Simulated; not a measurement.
# How long does CCSDT(Q) take for TaSiH3?

TaSiH3 has 5 atoms, and is taken here with a charge of +1 and with spin multiplicity 4, which need not be its ground state. A run at the CCSDT(Q)/def2-TZVPP level (140 basis functions) finished in 2.1 min, on one NVIDIA H100 GPU and 2 threads of an AMD EPYC 7R13 (Zen 3). Every run below took under five minutes.

Neighbour distances: Ta–Si 2.41 Å, Ta–H 1.88 Å, Si–H 1.48 to 1.67 Å. Single points, run with an electronic-structure code. Settings: def2-TZVPP (140 functions); unrestricted; core potential.

| Method | Energy (hartree) | Correlation energy (hartree) | Wall time | Hardware | Notes |
| --- | --- | --- | --- | --- | --- |
| PBE | −347.78257 | – | 16 s | 1 × NVIDIA H100 + 2 threads, AMD EPYC 7R13 (Zen 3) |  |
| r²SCAN | −347.91351 | – | 22 s | 1 × NVIDIA H100 + 2 threads, AMD EPYC 7R13 (Zen 3) |  |
| HF | −346.75079 | – | 23 s | 1 thread, AMD EPYC 7R13 (Zen 3) |  |
| B3LYP | −347.95121 | – | 21 s | 1 × NVIDIA H100 + 2 threads, AMD EPYC 7R13 (Zen 3) |  |
| HSE06 | −347.76815 | – | 20 s | 1 × NVIDIA H100 + 2 threads, AMD EPYC 7R13 (Zen 3) |  |
| ωB97M-V | −347.78473 | – | 29 s | 1 × NVIDIA H100 + 2 threads, AMD EPYC 7R13 (Zen 3) |  |
| B2PLYP | −347.59673 | – | 15 s | 1 × NVIDIA H100 + 2 threads, AMD EPYC 7R13 (Zen 3) | 9 frozen orbitals |
| RPA@PBE | −347.15148 | −0.44049 | 23 s | 1 × NVIDIA H100 + 2 threads, AMD EPYC 7R13 (Zen 3) | 9 frozen orbitals |
| CCSD(T) | −346.99293 | −0.24213 | 40 s | 1 × NVIDIA H100 + 2 threads, AMD EPYC 7R13 (Zen 3) | 9 frozen orbitals |
| CCSDT(Q) | −346.99519 | −0.24439 | 2.1 min | 1 × NVIDIA H100 + 2 threads, AMD EPYC 7R13 (Zen 3) | 9 frozen orbitals |

No ratio to PBE is drawn for the higher levels, because of searches for a lower state. CCSDT(Q) lies 2.26 millihartree below CCSD(T). A busy host probably lengthened several of these runs.

The CCSDT(Q) run was launched with `dft run in.yaml --threads 2 --pin off --events-out ev --progress --plain --max-ram 24576MiB --backend cuda --devices 0, --max-vram 18GiB`.

Each time is the wall time of a single run on a shared host, where other jobs can slow it. Other jobs may have used the GPU too. The times of the program are those of a development build of December 2026. Unless noted, its times include a search for a lower state from other starts. The results hold for the settings shown, and need not be converged.
